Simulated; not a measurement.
AlBNH4 at 6 levels of theory: results, times and hardware

AlBNH4 has 7 atoms, and is taken here as neutral and with spin multiplicity 2. A run at the CCSD(T)/def2-TZVPP level (160 basis functions) needed 39 s, on 2 threads of an Arm Neoverse V2. Every run below took under a minute.

Neighbour distances include: Al–B 2.09 Å, B–N 1.24 Å, Al–H 1.59 Å, N–H 0.99 Å. No bond of normal length joins AlBNH2 and H2, which come within 2.10 Å. Single points, run with an electronic-structure code. Settings: def2-TZVPP (160 functions); unrestricted. Each one ran with 2 threads of an Arm Neoverse V2.

Method     Energy (hartree)  Correlation energy (hartree)  Wall time  Notes
PBE-D4     −324.15574        –                             1.9 s
r²SCAN-D4  −324.32456        –                             4.8 s
B3LYP-D4   −324.44186        –                             3.0 s
PBE0-D4    −324.18353        –                             2.7 s
ωB97M-V    −324.33707        –                             8.5 s
CCSD(T)    −323.78360        −0.43296                      39 s       7 frozen orbitals

No ratio to PBE-D4 is drawn for the higher levels, because of different settings or searches for a lower state.

The CCSD(T) run was launched with:
    dft run in.yaml --threads 2 --pin off --events-out ev --progress --plain --max-ram 4352MiB

Each time is the wall time of a single run on a host shared with other jobs, which makes it rough. The program was a development build of December 2026, and later builds may differ in speed. Unless noted, its times include a search for a lower state from other starts. Results belong to these settings; their convergence is not shown here.
